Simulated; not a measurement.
# The cost of calculations on CH3BMgS

CH3BMgS has 7 atoms, and is taken here as neutral and with spin multiplicity 1. A run at the CCSD(T)/def2-TZVPP level (178 basis functions) took 57 s, on 2 threads of an Arm Neoverse V1.

Neighbour distances: B–S 1.72 Å, B–C 1.39 Å, S–H 1.38 Å, C–H 1.09 Å. No bond of normal length joins CH3BS and Mg, which come within 2.74 Å. Single points, computed with an electronic-structure code. Settings: def2-TZVPP (178 functions). Each run used 2 threads of an Arm Neoverse V1.

| Method | Energy (hartree) | Correlation energy (hartree) | HOMO–LUMO gap (eV) | Wall time | Notes |
| --- | --- | --- | --- | --- | --- |
| PBE-D4 | −662.64812 | – | – | 2.3 s |  |
| r²SCAN-D4 | −662.92807 | – | – | 4.9 s |  |
| B3LYP-D4 | −663.09091 | – | – | 2.7 s |  |
| PBE0-D4 | −662.70381 | – | 3.95 | 2.7 s |  |
| ωB97M-V | −662.96296 | – | – | 9.5 s |  |
| CCSD(T) | −662.13526 | −0.70352 | – | 57 s | 8 frozen orbitals |

At the same numerical settings on the same kind of machine, r²SCAN-D4 took about 2.2 times as long as PBE-D4, ωB97M-V about 4.2 times and CCSD(T) about 25 times.

The CCSD(T) run was launched with `dft run in.yaml --threads 2 --pin off --events-out ev --progress --plain --max-ram 4352MiB`.

Times are wall-clock times, each measured once on a host shared with other jobs, which makes it rough. The times of the program are those of a development build of December 2026. Unless noted, its times include a search for a lower state from other starts. The results hold for the settings shown, and need not be converged.
